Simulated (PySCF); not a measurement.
# How long does B3LYP take for C5H8Si?

C5H8Si (SMILES C#CC[SiH]1CC1) has 14 atoms, and is taken here as neutral and with spin multiplicity 1. An NMR calculation at the B3LYP/pcSseg-1 level (149 basis functions) needed 13 s in PySCF, on 1 thread of an Arm Neoverse V1. Every run below took under a minute.

Neighbour distances: Si–C 1.85 to 1.89 Å, C–C 1.21 to 1.55 Å, Si–H 1.48 Å, C–H 1.07 to 1.10 Å. NMR calculations, computed with PySCF 2.14.0 (with in-house routines). Settings: pcSseg-1 (149 functions); density fitting. Hardware for each run: 1 thread of an Arm Neoverse V1.
- BP86: 21 s; mean C shielding 150.5 ppm, mean H shielding 29.96 ppm, HOMO–LUMO gap 5.51 eV
- PBE: 21 s; mean C shielding 150.8 ppm, mean H shielding 29.89 ppm, HOMO–LUMO gap 5.50 eV
- B3LYP: 13 s; mean C shielding 150.7 ppm, mean H shielding 30.16 ppm, HOMO–LUMO gap 7.12 eV
- B97-2: 13 s; mean C shielding 155.4 ppm, mean H shielding 30.13 ppm, HOMO–LUMO gap 7.27 eV
- PBE0: 13 s; mean C shielding 155.2 ppm, mean H shielding 30.01 ppm, HOMO–LUMO gap 7.54 eV

At the same numerical settings on the same kind of machine, B3LYP took about 0.62 times as long as PBE. A ratio under one can come from fewer iterations or a quieter host. No ratio to PBE is drawn for B97-2 or PBE0, because of possibly different loads on the hosts.

Each time is the wall time of a single run on a host shared with other jobs, which makes it rough. The results hold for the settings shown, and need not be converged.
